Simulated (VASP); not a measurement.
# The cost of calculations on CsO

The system is a crystal of composition CsO. A run at the r²SCAN level (2 atoms, 10×10×10 k mesh) finished in 1.9 min in VASP, with 1 MPI rank on an Intel Xeon. Every run below took under ten minutes.

Cell: 2 atoms, space group Fm-3m, edges of 4.195 Å, angles of 60°, 26.10 Å³ per atom. Single points with fields on a grid, run with VASP 6.6.1. Settings: no spin polarisation.
- PBE (plane waves to 600 eV with PAW (Cs_sv, O); 31×31×31 mesh): 8.7 min with 1 MPI rank on an AMD EPYC (Zen 5); no gap, pressure 0.5 GPa
- r²SCAN (plane waves to 660 eV with PAW (Cs_sv, O); 10×10×10 mesh): 1.9 min with 1 MPI rank on an Intel Xeon; no gap, pressure −0.2 GPa

No ratio is drawn from the two times, since the runs differ in hardware and settings. The time of r²SCAN includes a first step with PBE, which took 30 s.

Each step of the r²SCAN run was launched with `mpirun -np 1 vasp_std > vasp.out`.

Times are wall-clock times, each measured once on a host shared with other jobs, which makes it rough. The results hold for the settings shown, and need not be converged.
